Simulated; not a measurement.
What LDA and CCSD(T) cost for CH9AlOSi2

CH9AlOSi2 has 14 atoms, and is taken here as neutral and with spin multiplicity 1. A run at the CCSD(T)/def2-TZVPP level (314 basis functions) finished in 15 min, on 4 threads of an Arm Neoverse V2.

Neighbour distances include: Si–Si 2.33 Å, Al–Si 2.49 Å, Si–O 1.75 Å, Al–O 1.97 Å. Single points, run with an electronic-structure code. Each one ran with 4 threads of an Arm Neoverse V2.

Method     Basis                       Energy (hartree)  Correlation energy (hartree)  HOMO–LUMO gap (eV)  Dipole (D)  Wall time  Notes
LDA        def2-TZVPP (314 functions)  −935.95324        –                             3.76                –           1.9 s
revPBE-D4  def2-TZVPP (314 functions)  −940.11011        –                             3.92                –           3.1 s
B97M-V     def2-TZVPP (314 functions)  −940.07624        –                             4.26                –           13 s
r²SCAN-D4  def2-TZVPP (314 functions)  −940.15370        –                             4.39                4.01        7.5 s      also forces
HSE06-D4   def2-TZVPP (314 functions)  −939.78531        –                             4.88                –           5.5 s
LC-ωPBE    def2-TZVPP (314 functions)  −939.96445        –                             10.10               –           4.0 s
PBE0-D4    def2-TZVPP (314 functions)  −939.81204        –                             5.63                –           5.5 s
PBE-QIDH   def2-TZVPP (314 functions)  −939.52842        –                             –                   –           9.0 s      17 frozen orbitals
MP2        def2-QZVPP (594 functions)  −938.73282        −0.81074                      –                   –           36 s       17 frozen orbitals
RPA@PBE    def2-TZVPP (314 functions)  −939.16431        −1.34261                      –                   –           8.0 s      17 frozen orbitals
CCSD(T)    def2-TZVPP (314 functions)  −938.74333        −0.85181                      –                   –           15 min     17 frozen orbitals

With matching settings and hardware, PBE-QIDH/def2-TZVPP took about 4.7 times as long as LDA/def2-TZVPP, RPA@PBE/def2-TZVPP about 4.2 times and CCSD(T)/def2-TZVPP about 480 times. No ratio to LDA/def2-TZVPP is drawn for r²SCAN-D4/def2-TZVPP or MP2/def2-QZVPP, since the runs differ in settings.

The CCSD(T)/def2-TZVPP run was launched with:
    dft run in.yaml --threads 4 --pin off --events-out ev --progress --plain --max-ram 10444MiB

Times are wall-clock times, each measured once on a shared host, where other jobs can slow it. The program was a development build of December 2026, and later builds may differ in speed. Unless noted, its times include a search for a lower state from other starts. The results hold for the settings shown, and need not be converged.
